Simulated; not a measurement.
# The cost of calculations on CH10AlN3

CH10AlN3 has 15 atoms, and is taken here as neutral and with spin multiplicity 1. A geometry optimisation at the B3LYP/def2-SVP level (124 basis functions) took 68 s, on 4 threads of an Arm Neoverse N1. Every run below took under five minutes.

Neighbour distances at the start include: Al–N 1.78 to 1.87 Å, C–N 1.45 Å, N–H 1.01 to 1.02 Å, C–H 1.10 to 1.11 Å. No bond of normal length joins CH8AlN3 and H2, which come within 2.33 Å. Geometry optimisation, run with an electronic-structure code. Settings: def2-SVP (124 functions); unrestricted. B3LYP took 68 s on 4 threads of an Arm Neoverse N1. Result: energy −450.67240 hartree, dipole 0.70 D.

Neighbour distances at the start include: Al–N 1.79 to 1.88 Å, C–N 1.46 Å, N–H 1.02 to 1.03 Å, C–H 1.11 to 1.12 Å. No bond of normal length joins CH8AlN3 and H2, which come within 2.33 Å. Geometry optimisation, run with an electronic-structure code. Settings: def2-SVP (124 functions); unrestricted. BLYP took 54 s on 4 threads of an Arm Neoverse N1. Result: energy −450.54358 hartree, dipole 0.78 D.

The B3LYP run was launched with `dft run input.yaml --threads 4 --pin off --max-ram 5120MiB --backend cpu --events-out ev --progress --plain --runs-dir out`.

Each time is the wall time of a single run on a shared host, where other jobs can slow it. The program was a development build of December 2026, and later builds may differ in speed. Unless noted, its times include a search for a lower state from other starts. Results belong to these settings; their convergence is not shown here.
